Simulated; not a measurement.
# The cost of calculations on Si3NH7Br

Si3NH7Br has 12 atoms, and is taken here with a charge of −1 and with spin multiplicity 1. A run at the PBE0-D4/def2-TZVPPD level (357 basis functions) finished in 15 s, on 4 threads of an AMD EPYC (Zen 3). Every run below took under a minute.

Neighbour distances: Si–Br 2.26 Å, Si–Si 2.40 Å, Si–N 1.69 to 1.81 Å, Si–H 1.47 to 1.51 Å. Single points, run with an electronic-structure code. Hardware for each run: 4 threads of an AMD EPYC (Zen 3).

| Method | Basis | Energy (hartree) | Wall time | Notes |
| --- | --- | --- | --- | --- |
| r²SCAN-D4 | def2-SVPD (189 functions) | −3500.96514 | 8.5 s | no search from other starts |
| HF | STO-3G (57 functions) | −3459.18819 | 2.1 s |  |

No ratio is drawn from the two times, since the runs differ in settings.

Another geometry was used too. Neighbour distances: Si–Br 2.46 Å, Si–Si 2.49 Å, Si–N 1.73 to 1.83 Å, Si–H 1.49 to 1.52 Å. Single point, computed with an electronic-structure code. Settings: def2-TZVPPD (357 functions). PBE0-D4 took 15 s on 4 threads of an AMD EPYC (Zen 3). Result: energy −3501.06175 hartree.

The PBE0-D4/def2-TZVPPD run was launched with `dft run input.yaml --threads 4 --pin off --max-ram 7830MiB --events-out events.jsonl --progress --plain --runs-dir runs`.

Times are wall-clock times, each measured once on a host shared with other jobs, which makes it rough. The times of the program are those of a development build of December 2026. Unless noted, its times include a search for a lower state from other starts. The results hold for the settings shown, and need not be converged.
